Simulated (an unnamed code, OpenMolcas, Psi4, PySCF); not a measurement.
# Timings for AlH5S: PBE, CCSD(T) and more

AlH5S has 7 atoms, and is taken here as neutral and with spin multiplicity 1.

Neighbour distances: Al–S 2.47 Å, S–H 1.33 Å, Al–H 1.56 to 1.58 Å. Single points, run with the unnamed code. Settings: STO-3G (23 functions). Each one ran with 1 thread of an Arm Neoverse V2.

| Method | Energy (hartree) | Correlation energy (hartree) | Wall time | Notes |
| --- | --- | --- | --- | --- |
| PBE | −635.89696 | – | 1.2 s |  |
| revPBE | −636.11830 | – | 1.2 s |  |
| r²SCAN | −636.20222 | – | 2.6 s |  |
| HF | −635.05847 | – | 0.12 s |  |
| B3LYP | −636.26492 | – | 1.3 s |  |
| PBE0 | −635.99791 | – | 1.2 s |  |
| ωB97M-V | −636.29068 | – | 21 s |  |
| B2PLYP | −635.93464 | – | 1.7 s | 10 frozen orbitals |
| MP2 | −635.12501 | −0.06653 | 0.12 s | 10 frozen orbitals |
| RPA@PBE | −635.20900 | −0.16520 | 1.8 s | 10 frozen orbitals |
| CCSD(T) | −635.15599 | −0.09752 | 0.16 s | 10 frozen orbitals |
| CCSDT | −635.15617 | −0.09770 | 0.24 s | 10 frozen orbitals |
| CCSDT(Q) | −635.15617 | −0.09769 | 0.26 s | 10 frozen orbitals |
| CCSDTQ | −635.15617 | −0.09769 | 3.3 s | 10 frozen orbitals |
| full CI | −635.15617 | – | 9.6 s | 10 frozen orbitals |

With matching settings and hardware, ωB97M-V took about 17 times as long as PBE, RPA@PBE about 1.5 times and full CI about 7.9 times. No ratio to PBE is drawn for some of the others, because of different settings or a very short run. CCSDTQ lies 0.18 millihartree below CCSD(T).

The geometry is the same as above. Single points, run with Psi4 1.11.

| Method | Basis | Energy (hartree) | Correlation energy (hartree) | HOMO–LUMO gap (eV) | Dipole (D) | Hardware | Notes |
| --- | --- | --- | --- | --- | --- | --- | --- |
| r²SCAN | cc-pVTZ (138 functions) | −643.56926 | – | 5.71 | 3.30 | 1 thread, Intel Xeon Platinum 8259CL (Cascade Lake) | also forces |
| B3LYP | 6-31G* (48 functions) | −643.60441 | – | 7.01 | 3.42 | 1 thread, Intel Xeon Platinum 8259CL (Cascade Lake) | Cartesian functions; also forces |
| CISD | heavy-aug-cc-pVDZ (79 functions) | −642.59239 | −0.25632 | – | – | 1 thread, AMD EPYC 9R45 (Zen 5) | 10 frozen orbitals; density fitting |

No ratio to r²SCAN/cc-pVTZ is drawn for B3LYP/6-31G* or CISD/heavy-aug-cc-pVDZ, since the runs differ in hardware or settings.

The geometry is the same as above. Single points, computed with PySCF 2.14.0. Settings: STO-6G (23 functions).

| Method | Energy (hartree) | Correlation energy (hartree) | HOMO–LUMO gap (eV) | Dipole (D) | Hardware | Notes |
| --- | --- | --- | --- | --- | --- | --- |
| PBE | −640.90709 | – | 7.25 | 3.44 | 1 thread, Arm Neoverse V1 |  |
| r²SCAN | −641.21704 | – | 8.03 | 3.41 | 1 thread, Arm Neoverse V1 |  |
| B3LYP | −641.27504 | – | 9.62 | 3.31 | 1 thread, Arm Neoverse V1 |  |
| B2PLYP | −640.93177 | – | – | – | 1 thread, Arm Neoverse V1 | 10 frozen orbitals |
| MP2 | −640.09847 | −0.06655 | – | – | 1 thread, Arm Neoverse V2 | 10 frozen orbitals |
| CISD | −640.12405 | −0.09213 | – | – | 1 thread, Arm Neoverse V2 | 10 frozen orbitals |
| CCSD(T) | −640.12938 | −0.09746 | – | – | 1 thread, Arm Neoverse V2 | 10 frozen orbitals |
| CCSDTQ | −640.12955 | −0.09763 | – | – | 1 thread, Arm Neoverse V1 | 10 frozen orbitals |

CCSDTQ lies 0.17 millihartree below CCSD(T).

The geometry is the same as above. Single points, computed with OpenMolcas 26.06. Each run used 1 thread of an Arm Neoverse V2.

| Method | Basis | Energy (hartree) | Correlation energy (hartree) | HOMO–LUMO gap (eV) | Dipole (D) | Notes |
| --- | --- | --- | --- | --- | --- | --- |
| BP86 | STO-3G (23 functions) | −636.28012 | – | 7.33 | 3.42 | also forces |
| r²SCAN | cc-pVTZ (138 functions) | −643.56924 | – | 5.71 | 3.30 | also forces |
| HF | def2-SVP (61 functions) | −642.13338 | – | 13.97 | 3.42 | also forces |
| PBE0 | def2-SVP (61 functions) | −643.13420 | – | 7.73 | 3.53 | also forces |
| CISD | ANO-L-VDZ (36 functions) | −642.38427 | −0.11851 | – | – | 10 frozen orbitals |
| CCSD(T) | ANO-R1 (61 functions) | −644.11991 | −0.27640 | – | – | 10 frozen orbitals; sfX2C; Cholesky decomposition |

No ratio to BP86/STO-3G is drawn for the higher levels, since the runs differ in settings.

The CCSD(T)/ANO-R1 run was launched with `pymolcas mol.inp > mol.log`.

Each time is the wall time of a single run on a host shared with other jobs, which makes it rough. The times of the unnamed code are those of a development build of December 2026. Unless noted, its times include a search for a lower state from other starts. Results belong to these settings; their convergence is not shown here.
